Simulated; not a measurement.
# The cost of calculations on CH3BF

CH3BF (SMILES F.[BH][CH]) has 6 atoms, and is taken here as neutral and with spin multiplicity 2. A run at the r²SCAN-D4/def2-SVP level (57 basis functions) took 4.8 s, on 1 thread of an Intel Xeon at 2.5 GHz (Skylake/Cascade Lake). Every run below took under ten seconds.

Neighbour distances: B–C 1.36 Å, F–H 0.99 Å, C–H 1.06 Å, B–H 1.14 Å. No bond of normal length joins CH2B and HF, which come within 1.60 Å. Single points, run with an electronic-structure code. Settings: unrestricted. Each run used 1 thread of an Intel Xeon at 2.5 GHz (Skylake/Cascade Lake).
- r²SCAN-D4 (def2-SVP, 57 functions; no search from other starts): 4.8 s; energy −164.23792 hartree
- HF (STO-3G, 18 functions): 1.4 s; energy −161.33672 hartree

No cost ratio is given, since the runs differ in settings. ⟨S²⟩ of the unrestricted determinant reaches 0.95, against 0.75 for a pure spin state.

The r²SCAN-D4/def2-SVP run was launched with `dft run input.yaml --threads 1 --pin off --max-ram 2610MiB --events-out events.jsonl --progress --plain --runs-dir runs`.

Times are wall-clock times, each measured once on a host shared with other jobs, which makes it rough. The program was a development build of December 2026, and later builds may differ in speed. Unless noted, its times include a search for a lower state from other starts. The results hold for the settings shown, and need not be converged.
